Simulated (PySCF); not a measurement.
# How long does PBE0 take for C2H4B2O4?

C2H4B2O4 (SMILES OB(O)C#CB(O)O) has 12 atoms, and is taken here as neutral and with spin multiplicity 1. An NMR calculation at the PBE0/pcSseg-1 level (156 basis functions) finished in 24 s in PySCF, on 1 thread of an Intel Xeon Platinum 8259CL (Cascade Lake). Every run below took under a minute.

Neighbour distances: B–O 1.35 to 1.36 Å, C–C 1.21 Å, B–C 1.54 Å, O–H 0.95 to 0.96 Å. NMR calculations, run with PySCF 2.14.0 (with in-house routines). Settings: pcSseg-1 (156 functions); density fitting.

| Method | Mean C shielding (ppm) | Mean H shielding (ppm) | HOMO–LUMO gap (eV) | Wall time | Hardware | Notes |
| --- | --- | --- | --- | --- | --- | --- |
| LDA | 72.6 | 26.58 | 4.77 | 14 s | 1 thread, Arm Neoverse V2 |  |
| PBE0 | 80.5 | 27.32 | 6.98 | 24 s | 1 thread, Intel Xeon Platinum 8259CL (Cascade Lake) | also field gradients |
| ωB97X | 83.4 | 27.59 | 11.61 | 16 s | 1 thread, Arm Neoverse V2 | also field gradients |

No ratio to LDA is drawn for PBE0 or ωB97X, since the runs differ in hardware or settings.

Times are wall-clock times, each measured once on a shared host, where other jobs can slow it. Results belong to these settings; their convergence is not shown here.
